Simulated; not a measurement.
# Timings for CBrCuO: PBE, PBE0 and more

CBrCuO has 4 atoms, and is taken here as neutral and with spin multiplicity 3, which need not be its ground state. A run at the PBE0-D4/def2-TZVP level (155 basis functions) needed 25 s, on 4 threads of an Arm Neoverse V2.

Neighbour distances: Cu–Br 2.21 Å, Cu–C 1.82 Å, C–O 1.13 Å. Single points, run with an electronic-structure code. Settings: def2-TZVP (155 functions); unrestricted; no search from other starts. Each one ran with 4 threads of an Arm Neoverse V2.
- PBE-D4 (started from an earlier run): 13 s; energy −4327.24877 hartree
- r²SCAN-D4 (started from an earlier run): 53 s; energy −4327.91431 hartree
- PBE0-D4: 25 s; energy −4327.32256 hartree

No ratio to PBE-D4 is drawn for r²SCAN-D4 or PBE0-D4, because of different settings or a start from an earlier run.

The PBE0-D4 run was launched with `dft run in.yaml --threads 4 --pin off --events-out ev --progress --plain --max-ram 3916MiB`.

Each time is the wall time of a single run on a shared host, where other jobs can slow it. The times of the program are those of a development build of December 2026. Results belong to these settings; their convergence is not shown here.
